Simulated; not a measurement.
# The cost of calculations on Si17N23O

The system is a supercell of composition Si17N23O with a charge of +1 per cell. A run at the HSE06 level (41 atoms, 1×1×1 shifted k mesh) took 71 s, on 7 threads of an Arm Neoverse V2. Every run below took under five minutes.

Starting cell: 41 atoms, edges of 7.625, 7.625 and 8.731 Å, angles of 90°, 90° and 120°, 10.72 Å³ per atom. Relaxation of the atoms, computed with an electronic-structure code. Further output: populations. Settings: plane waves to 420 eV with PAW; a 1×1×1 shifted k mesh; no spin polarisation; symmetry off. PBEsol took 20 s on 7 threads of an Arm Neoverse V2. Result: gap 0.05 eV.

Cell: 41 atoms, edges of 7.625, 7.625 and 8.731 Å, angles of 90°, 90° and 120°, 10.72 Å³ per atom. Its atoms' positions may differ from those above. Single point with forces, populations and analysis of states, computed with an electronic-structure code. Settings: plane waves to 420 eV with PAW; a 1×1×1 shifted k mesh; no spin polarisation; symmetry off. HSE06 took 71 s on 7 threads of an Arm Neoverse V2. Result: gap 0.64 eV, largest force 0.772 eV/Å.

At one k point in this cell, the results of HSE06 may be off. The forces show that the atoms are well away from equilibrium.

The HSE06 run was launched with `dft run in.yaml --threads 7 --pin off --max-ram 13300MiB --runs-dir r --events-out ev --progress --plain`.

Each time is the wall time of a single run on a shared host, where other jobs can slow it. The times of the program are those of a development build of December 2026. Gaps lie between the cell's highest filled and lowest empty level on the k mesh. The 1×1×1 mesh is coarse, and a denser one would cost more. Results belong to these settings; their convergence is not shown here.
